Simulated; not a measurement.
# Timings for C24F: r²SCAN and HSE06

The system is a supercell of composition C24F with a charge of −1 per cell. A run at the HSE06 level (25 atoms, 1×1×1 shifted k mesh) finished in 3.4 s, on one NVIDIA H100 GPU and 4 threads of an AMD EPYC 7R13 (Zen 3). Every run below took under ten seconds.

Cell: 25 atoms, edges of 5.026, 5.026 and 7.539 Å, angles of 60°, 5.39 Å³ per atom. Single points with forces, populations and analysis of states, computed with an electronic-structure code. Settings: a 1×1×1 shifted k mesh; no spin polarisation; symmetry off.
- r²SCAN (plane waves to 500 eV with PAW): 3.6 s on 4 threads of an AMD EPYC 7R13 (Zen 3); gap 2.48 eV, largest force 0.438 eV/Å
- HSE06 (plane waves to 420 eV with PAW): 3.4 s on one NVIDIA H100 GPU and 4 threads of an AMD EPYC 7R13 (Zen 3); gap 3.55 eV, largest force 0.444 eV/Å

No cost ratio is given, since the runs differ in hardware and settings. At one k point in this cell, the results of HSE06 may be off.

The HSE06 run was launched with `dft run in.yaml --threads 4 --pin off --max-ram 42750MiB --runs-dir r --events-out ev --progress --plain --backend cuda --devices 0, --max-vram 37GiB`.

Each time is the wall time of a single run on a shared host, where other jobs can slow it. Other jobs may have used the GPU too. The times of the program are those of a development build of December 2026. Gaps lie between the cell's highest filled and lowest empty level on the k mesh. The 1×1×1 mesh is coarse, and a denser one would cost more. The results hold for the settings shown, and need not be converged.
